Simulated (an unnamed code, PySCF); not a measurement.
# The cost of calculations on C3H6F2

C3H6F2 (SMILES CC(C)(F)F) has 11 atoms, and is taken here as neutral and with spin multiplicity 1. An NMR calculation at the B3LYP/pcSseg-2 level (264 basis functions) finished in PySCF, on 1 thread of an Arm Neoverse V1.

Neighbour distances: C–F 1.37 Å, C–C 1.50 Å, C–H 1.09 Å. Single points, run with the unnamed code. Settings: def2-SVP (100 functions). Each one ran with 1 thread of an Arm Neoverse V2.

| Method | Energy (hartree) | Correlation energy (hartree) | HOMO–LUMO gap (eV) | Wall time | Notes |
| --- | --- | --- | --- | --- | --- |
| PBE | −317.03576 | – | 8.51 | 9.3 s |  |
| revPBE | −317.28320 | – | 8.53 | 6.9 s |  |
| r²SCAN | −317.23149 | – | 9.77 | 14 s |  |
| HF | −315.74673 | – | 18.30 | 4.2 s |  |
| B3LYP | −317.39214 | – | 10.53 | 9.6 s |  |
| PBE0 | −317.06012 | – | 11.19 | 8.1 s |  |
| ωB97M-V | −317.26893 | – | 15.19 | 80 s |  |
| PBE-QIDH | −316.93968 | – | – | 11 s | 5 frozen orbitals |
| MP2 | −316.53851 | −0.79178 | – | 4.5 s | 5 frozen orbitals |
| RPA@PBE | −316.94591 | −1.24029 | – | 14 s | 5 frozen orbitals |
| CCSD(T) | −316.60146 | −0.85474 | – | 50 s | 5 frozen orbitals |

On like hardware and at like settings, PBE0 took about 0.87 times as long as PBE, PBE-QIDH about 1.2 times and RPA@PBE about 1.5 times. A ratio under one can come from fewer iterations or a quieter host. No ratio to PBE is drawn for the other higher levels, because of different settings or possibly different loads on the hosts. MP2 gives 93 % of the correlation energy of CCSD(T).

Another geometry was used too. Neighbour distances: C–F 1.36 to 1.37 Å, C–C 1.51 Å, C–H 1.10 Å. NMR calculations, run with PySCF 2.14.0 (with in-house routines). Settings: pcSseg-2 (264 functions); density fitting. Hardware for each run: 1 thread of an Arm Neoverse V1.

| Method | Mean C shielding (ppm) | Mean H shielding (ppm) | HOMO–LUMO gap (eV) |
| --- | --- | --- | --- |
| PBE | 117.1 | 29.74 | 7.68 |
| B3LYP | 117.8 | 29.92 | 9.53 |

The CCSD(T)/def2-SVP run was launched with `dft run run.yaml --threads 1 --pin off --max-ram 3480MiB --events-out events.jsonl --progress --plain --runs-dir runs`.

Each time is the wall time of a single run on a host shared with other jobs, which makes it rough. The unnamed code was a development build of December 2026, and later builds may differ in speed. Unless noted, its times include a search for a lower state from other starts. Results belong to these settings; their convergence is not shown here.
